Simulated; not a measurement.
# What PBE and r²SCAN cost for MgCd2Se3

The system is a crystal of composition MgCd2Se3. A run at the r²SCAN level (12 atoms, 6×6×2 k mesh) took 49 s, on 4 threads of an AMD EPYC 9R45 (Zen 5). Every run below took under a minute.

Cell: 12 atoms, space group P6_3mc, edges of 4.342, 4.342 and 21.169 Å, angles of 90°, 90° and 120°, 28.81 Å³ per atom. Single points with forces and stress, run with an electronic-structure code. Settings: no spin polarisation. Hardware for each run: 4 threads of an AMD EPYC 9R45 (Zen 5).

| Method | Basis | k mesh | Gap (eV) | Pressure (GPa) | Largest force (eV/Å) | Wall time | Notes |
| --- | --- | --- | --- | --- | --- | --- | --- |
| PBE | PAW, 420 eV | 6×6×1 | 1.01 | 0.0 | 0.001 | 2.1 s |  |
| PBEsol | PAW, 420 eV | 6×6×2 | 0.89 | −2.2 | 0.138 | 34 s | also bands on a path, DOS, populations and fields on a grid |
| r²SCAN | PAW, 500 eV | 6×6×2 | 1.52 | −1.3 | 0.032 | 49 s | also bands on a path, DOS and populations |

No ratio to PBE is drawn for r²SCAN, since the runs differ in settings.

The r²SCAN run was launched with `dft run input.yaml --threads 4 --pin off --max-ram 8192MiB --backend cpu --events-out ev --progress --plain --runs-dir out`.

Times are wall-clock times, each measured once on a shared host, where other jobs can slow it. The program was a development build of December 2026, and later builds may differ in speed. Gaps are read on the k mesh, which can miss the band edges. Results belong to these settings; their convergence is not shown here.
